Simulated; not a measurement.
C4H6GeOS: results and run times by method

C4H6GeOS (SMILES Oc1scc[c]1[GeH3]) has 13 atoms, and is taken here as neutral and with spin multiplicity 1. A run at the CCSD(T)/def2-SVP level (150 basis functions) finished in 2.0 min, on 2 threads of an Intel Xeon at 2.5 GHz (Skylake/Cascade Lake). Every run below took under five minutes.

Neighbour distances include: Ge–C 1.94 Å, C–S 1.74 to 1.75 Å, C–O 1.35 Å, C–C 1.38 to 1.44 Å. Single points, run with an electronic-structure code. Each run used 2 threads of an Intel Xeon at 2.5 GHz (Skylake/Cascade Lake).

Method   Basis                       Energy (hartree)  Correlation energy (hartree)  Wall time  Notes
MP2      def2-TZVPP (329 functions)  −2704.09709       −1.31117                      54 s       19 frozen orbitals
CCSD(T)  def2-SVP (150 functions)    −2703.27824       −1.15937                      2.0 min    19 frozen orbitals

No ratio is drawn from the two times, since the runs differ in settings.

Another geometry was used too. Neighbour distances include: Ge–C 1.94 Å, C–S 1.73 Å, C–O 1.35 Å, C–C 1.35 to 1.42 Å. Single point, computed with an electronic-structure code. Settings: def2-SVP (150 functions); no search from other starts. r²SCAN-D4 took 6.6 s on 2 threads of an Intel Xeon at 2.5 GHz (Skylake/Cascade Lake). Result: energy −2705.71157 hartree, HOMO–LUMO gap 4.48 eV.

The CCSD(T)/def2-SVP run was launched with:
    dft run input.yaml --threads 2 --pin off --max-ram 5220MiB --events-out events.jsonl --progress --plain --runs-dir runs

Each time is the wall time of a single run on a shared host, where other jobs can slow it. The program was a development build of December 2026, and later builds may differ in speed. Unless noted, its times include a search for a lower state from other starts. The results hold for the settings shown, and need not be converged.
